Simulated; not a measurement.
# What PBE and r²SCAN cost for WMnS4

The system is a crystal of composition WMnS4. A run at the r²SCAN level (6 atoms, 6×6×10 k mesh) needed 6.2 min, on 1 thread of an Intel Xeon Platinum 8259CL (Cascade Lake). Every run below took under ten minutes.

Cell: 6 atoms, space group Cmmm, edges of 5.673, 5.673 and 3.328 Å, angles of 90°, 90° and 91.7°, 17.84 Å³ per atom. Single points with forces, stress and populations, run with an electronic-structure code. Settings: a 6×6×10 k mesh; spin-polarised. Each one ran with 1 thread of an Intel Xeon Platinum 8259CL (Cascade Lake).
- PBE (plane waves to 420 eV with PAW; started from an earlier run; also bands on a path, DOS, Bader charges and fields on a grid): 4.7 min; no gap, pressure 0.0 GPa, largest force 0.002 eV/Å, net moment 2.34 μB
- r²SCAN (plane waves to 500 eV with PAW): 6.2 min; no gap, pressure 2.6 GPa, largest force 0.867 eV/Å, net moment 3.49 μB

No cost ratio is given, since the runs differ in settings.

The r²SCAN run was launched with `dft run input.yaml --threads 1 --pin off --max-ram 2560MiB --backend cpu --events-out ev --progress --plain --runs-dir out`.

Each time is the wall time of a single run on a shared host, where other jobs can slow it. The times of the program are those of a development build of December 2026. With spin, its times can include a search for a lower state. Some runs may not have reached the lowest state. The results hold for the settings shown, and need not be converged.
